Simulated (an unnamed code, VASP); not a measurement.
# How long does HSE06 take for Pb8Se4S4?

The system is an interface cell of composition Pb8Se4S4. A run at the HSE06 level (16 atoms, 4×4×1 k mesh) took 2.0 min in the unnamed code, on 4 threads of an Intel Xeon Platinum 8488C (Sapphire Rapids).

Cell: 16 atoms, edges of 4.397, 4.397 and 24.281 Å, angles of 90°. Single points with fields on a grid, computed with the unnamed code. Settings: no spin polarisation. Hardware for each run: 4 threads of an Intel Xeon Platinum 8488C (Sapphire Rapids).
- r²SCAN (plane waves to 500 eV with PAW (an earlier set); 6×6×1 mesh; also forces): 23 s; gap 0.76 eV, largest force 0.014 eV/Å
- HSE06 (plane waves to 420 eV with PAW (an earlier set); 4×4×1 mesh): 2.0 min; gap 0.94 eV

No ratio is drawn from the two times, since the runs differ in settings.

The cell is the same as above. Single points with forces and stress, computed with VASP 6.6.1. Settings: a 6×6×1 k mesh; no spin polarisation.
- PBE (plane waves to 400 eV with PAW (Pb_d, S, Se); also fields on a grid): gap 0.49 eV, largest force 0.013 eV/Å
- r²SCAN (plane waves to 440 eV with PAW (Pb_d, S, Se)): gap 0.76 eV, largest force 0.014 eV/Å

The HSE06 run was launched with `dft run input.yaml --threads 4 --pin off --max-ram 10240MiB --backend cpu --events-out ev --progress --plain --runs-dir out`.

Times are wall-clock times, each measured once on a shared host, where other jobs can slow it. The times of the unnamed code are those of a development build of December 2026. Gaps lie between the cell's highest filled and lowest empty level on the k mesh. Results belong to these settings; their convergence is not shown here.
